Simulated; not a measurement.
# Timings for GeSi2NH9: r²SCAN, CCSD(T) and more

GeSi2NH9 (SMILES [NH2][GeH2][SiH2][SiH3]) has 13 atoms, and is taken here as neutral and with spin multiplicity 1. A run at the CCSD(T)/def2-SVP level (127 basis functions) took 32 s, on 2 threads of an Intel Xeon at 2.5 GHz (Skylake/Cascade Lake). Every run below took under a minute.

Neighbour distances include: Ge–Si 2.39 Å, Ge–N 1.85 Å, Si–Si 2.35 Å, Ge–H 1.54 to 1.55 Å. Single points, run with an electronic-structure code. Hardware for each run: 2 threads of an Intel Xeon at 2.5 GHz (Skylake/Cascade Lake).
- MP2 (def2-TZVPP, 289 functions; 20 frozen orbitals): 31 s; energy −2713.70878 hartree, correlation energy −0.73745 hartree
- CCSD(T) (def2-SVP, 127 functions; 20 frozen orbitals): 32 s; energy −2713.12549 hartree, correlation energy −0.69331 hartree

No cost ratio is given, since the runs differ in settings.

Another geometry was used too. Neighbour distances include: Ge–Si 2.36 Å, Ge–N 1.83 Å, Si–Si 2.32 Å, Ge–H 1.51 Å. Single point, run with an electronic-structure code. Settings: def2-SVP (127 functions); no search from other starts. r²SCAN-D4 took 4.8 s on 2 threads of an Intel Xeon at 2.5 GHz (Skylake/Cascade Lake). Result: energy −2715.56804 hartree, HOMO–LUMO gap 4.91 eV.

The CCSD(T)/def2-SVP run was launched with `dft run input.yaml --threads 2 --pin off --max-ram 5220MiB --events-out events.jsonl --progress --plain --runs-dir runs`.

Each time is the wall time of a single run on a shared host, where other jobs can slow it. The program was a development build of December 2026, and later builds may differ in speed. Unless noted, its times include a search for a lower state from other starts. Results belong to these settings; their convergence is not shown here.
